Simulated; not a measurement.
# What PBE and PBE0 cost for HfCl4

HfCl4 has 5 atoms, and is taken here with a charge of −1 and with spin multiplicity 2. A run at the PBE0-D4/def2-TZVPD level (227 basis functions) needed 46 s, on 2 threads of an Arm Neoverse V2, building on an earlier run.

Neighbour distances: Hf–Cl 2.34 Å. Single points, computed with an electronic-structure code. Settings: def2-TZVPD (227 functions); unrestricted; no search from other starts; core potential; started from an earlier run. Each run used 2 threads of an Arm Neoverse V2.

| Method | Energy (hartree) | Wall time |
| --- | --- | --- |
| PBE-D4 | −1888.50604 | 25 s |
| r²SCAN-D4 | −1889.14123 | 63 s |
| PBE0-D4 | −1888.62425 | 46 s |

No ratio to PBE-D4 is drawn for r²SCAN-D4 or PBE0-D4, because of a start from an earlier run. The highest filled level lies above zero in at least one run, where the extra charge is then held only by the finite basis.

The PBE0-D4 run was launched with `dft run in.yaml --threads 2 --pin off --events-out ev --progress --plain --max-ram 4352MiB`.

Times are wall-clock times, each measured once on a host shared with other jobs, which makes it rough. The program was a development build of December 2026, and later builds may differ in speed. The results hold for the settings shown, and need not be converged.
